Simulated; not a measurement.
# What PBE and PBE0 cost for Li11

Li11 has 11 atoms, and is taken here with a charge of −1 and with spin multiplicity 3, which need not be its ground state. A run at the PBE0/def2-TZVPD level (187 basis functions) needed 23 s, on 4 threads of an Arm Neoverse V1. Every run below took under a minute.

Neighbour distances: Li–Li 2.83 to 3.15 Å. Single points, computed with an electronic-structure code. Settings: def2-TZVPD (187 functions); unrestricted; no search from other starts. Each run used 4 threads of an Arm Neoverse V1.
- PBE (started from an earlier run): 9.0 s; energy −82.51630 hartree
- r²SCAN (started from an earlier run): 57 s; energy −82.69643 hartree
- PBE0: 23 s; energy −82.55426 hartree

No ratio to PBE is drawn for r²SCAN or PBE0, because of different settings or a start from an earlier run. The highest filled level lies above zero in at least one run, where the extra charge is then held only by the finite basis. ⟨S²⟩ of the unrestricted determinant reaches 2.29, against 2.00 for a pure spin state.

The PBE0 run was launched with `dft run in.yaml --threads 4 --pin off --events-out ev --progress --plain --max-ram 3916MiB`.

Each time is the wall time of a single run on a host shared with other jobs, which makes it rough. The times of the program are those of a development build of December 2026. Results belong to these settings; their convergence is not shown here.
